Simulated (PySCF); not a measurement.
# How long does PBE0 take for C2HNOS2?

C2HNOS2 (SMILES N=C=S.O=C=S) has 7 atoms, and is taken here as neutral and with spin multiplicity 1. An NMR calculation at the PBE0/pcSseg-1 level (121 basis functions) finished in 30 s in PySCF, on 1 thread of an Intel Xeon at 2.7 GHz.

Neighbour distances: C–S 1.54 to 1.55 Å, C–O 1.16 Å, C–N 1.19 Å, N–H 1.00 Å. No bond of normal length joins CHNS and COS, which come within 2.17 Å. NMR calculations, computed with PySCF 2.14.0 (with in-house routines). Settings: density fitting. Each one ran with 1 thread of an Intel Xeon at 2.7 GHz.

| Method | Basis | Mean C shielding (ppm) | Mean H shielding (ppm) | HOMO–LUMO gap (eV) | Wall time | Notes |
| --- | --- | --- | --- | --- | --- | --- |
| B97-2 | IGLO-III (238 functions) | 29.4 | 27.39 | 6.37 | 40 s | continuum solvent, water |
| PBE0 | pcSseg-1 (121 functions) | 29.5 | 27.75 | 6.20 | 30 s | also field gradients |

No ratio is drawn from the two times, since the runs differ in settings.

Times are wall-clock times, each measured once on a host shared with other jobs, which makes it rough. Results belong to these settings; their convergence is not shown here.
